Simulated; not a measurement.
# C2H4AlF: results and run times by method

C2H4AlF (SMILES F[CH]1[CH2][AlH]1) has 8 atoms, and is taken here as neutral and with spin multiplicity 1. A run at the CCSD(T)/def2-TZVPP level (191 basis functions) finished in 42 s, on 2 threads of an AMD EPYC 7B13 (Zen 3). Every run below took under a minute.

Neighbour distances include: Al–C 1.91 to 1.92 Å, C–F 1.38 Å, C–C 1.54 Å, Al–H 1.58 Å. Single points, computed with an electronic-structure code. Hardware for each run: 2 threads of an AMD EPYC 7B13 (Zen 3).

| Method | Basis | Energy (hartree) | Correlation energy (hartree) | HOMO–LUMO gap (eV) | Dipole (D) | Wall time | Notes |
| --- | --- | --- | --- | --- | --- | --- | --- |
| LDA | def2-TZVPP (191 functions) | −418.46471 | – | 2.58 | – | 1.3 s |  |
| revPBE-D4 | def2-TZVPP (191 functions) | −420.79466 | – | 2.75 | – | 2.0 s |  |
| B97M-V | def2-TZVPP (191 functions) | −420.79732 | – | 3.09 | – | 7.0 s |  |
| r²SCAN-D4 | def2-TZVPP (191 functions) | −420.77029 | – | 3.21 | 2.41 | 3.9 s | also forces |
| HSE06-D4 | def2-TZVPP (191 functions) | −420.56871 | – | 3.86 | – | 3.1 s |  |
| LC-ωPBE | def2-TZVPP (191 functions) | −420.69528 | – | 9.28 | – | 2.6 s |  |
| PBE0-D4 | def2-TZVPP (191 functions) | −420.58368 | – | 4.63 | – | 2.7 s |  |
| PBE-QIDH | def2-TZVPP (191 functions) | −420.46330 | – | – | – | 4.7 s | 8 frozen orbitals |
| MP2 | def2-QZVPP (361 functions) | −420.13425 | −0.71316 | – | – | 16 s | 8 frozen orbitals |
| RPA@PBE | def2-TZVPP (191 functions) | −420.43708 | −1.07954 | – | – | 6.0 s | 8 frozen orbitals |
| CCSD(T) | def2-TZVPP (191 functions) | −420.12168 | −0.71574 | – | – | 42 s | 8 frozen orbitals |

At the same numerical settings on the same kind of machine, PBE-QIDH/def2-TZVPP took about 3.6 times as long as LDA/def2-TZVPP, RPA@PBE/def2-TZVPP about 4.6 times and CCSD(T)/def2-TZVPP about 32 times. No ratio to LDA/def2-TZVPP is drawn for r²SCAN-D4/def2-TZVPP or MP2/def2-QZVPP, since the runs differ in settings.

The CCSD(T)/def2-TZVPP run was launched with `dft run in.yaml --threads 2 --pin off --events-out ev --progress --plain --max-ram 4352MiB`.

Each time is the wall time of a single run on a host shared with other jobs, which makes it rough. The program was a development build of December 2026, and later builds may differ in speed. Unless noted, its times include a search for a lower state from other starts. The results hold for the settings shown, and need not be converged.
